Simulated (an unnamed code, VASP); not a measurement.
# The cost of calculations on CaP3

The system is a crystal of composition CaP3. A relaxation of cell and atoms at the r²SCAN+rVV10 level (8 atoms, 6×6×6 k mesh) needed 5.8 min in the unnamed code, on 4 threads of an Arm Neoverse V1.

Starting cell: 8 atoms, space group R-3, edges of 6.659 Å, angles of 51.5°, 20.86 Å³ per atom. Relaxation of cell and atoms, computed with the unnamed code. Settings: plane waves to 500 eV with PAW; a 6×6×6 k mesh; no spin polarisation. r²SCAN+rVV10 took 5.8 min on 4 threads of an Arm Neoverse V1. Result: relaxed volume 22.84 Å³/atom, no gap.

The cell is the same as at the start above. Single point with forces and stress, run with VASP 6.6.1. Settings: plane waves to 500 eV with PAW (Ca_sv, P); a 4×4×4 k mesh; no spin polarisation; PBEsol. Result: no gap, pressure 0.1 GPa, largest force 0.019 eV/Å.

The r²SCAN+rVV10 run was launched with `dft run input.yaml --threads 4 --pin off --max-ram 4608MiB --backend cpu --events-out ev --progress --plain --runs-dir out`.

Times are wall-clock times, each measured once on a host shared with other jobs, which makes it rough. The unnamed code was a development build of December 2026, and later builds may differ in speed. Results belong to these settings; their convergence is not shown here.
